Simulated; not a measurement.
# Timings for BNH6Se: r²SCAN, CCSD(T) and more

BNH6Se (SMILES [NH3+][BH2-][SeH]) has 9 atoms, and is taken here as neutral and with spin multiplicity 1. A run at the CCSD(T)/def2-TZVP level (146 basis functions) took 31 s, on 2 threads of an Arm Neoverse V1. Every run below took under a minute.

Neighbour distances include: B–Se 2.04 Å, B–N 1.64 Å, Se–H 1.47 Å, N–H 1.02 to 1.03 Å. Single points, run with an electronic-structure code. Hardware for each run: 2 threads of an Arm Neoverse V1.

| Method | Basis | Energy (hartree) | Correlation energy (hartree) | HOMO–LUMO gap (eV) | Dipole (D) | Wall time | Notes |
| --- | --- | --- | --- | --- | --- | --- | --- |
| PBE0 | def2-TZVPD (185 functions) | −2484.44530 | – | 5.36 | 5.83 | 4.8 s | also forces |
| CCSD(T) | def2-TZVP (146 functions) | −2483.20380 | −0.67323 | – | – | 31 s | 11 frozen orbitals |

No ratio is drawn from the two times, since the runs differ in settings.

Another geometry was used too. Neighbour distances include: B–Se 2.07 Å, B–N 1.63 Å, Se–H 1.43 Å, N–H 1.02 Å. Single point, computed with an electronic-structure code. Settings: def2-SVP (90 functions); no search from other starts. r²SCAN-D4 took 1.5 s on 2 threads of an Arm Neoverse V1. Result: energy −2484.38373 hartree.

The CCSD(T)/def2-TZVP run was launched with `dft run input.yaml --threads 2 --pin off --max-ram 4350MiB --events-out events.jsonl --progress --plain --runs-dir runs`.

Times are wall-clock times, each measured once on a host shared with other jobs, which makes it rough. The times of the program are those of a development build of December 2026. Unless noted, its times include a search for a lower state from other starts. Results belong to these settings; their convergence is not shown here.
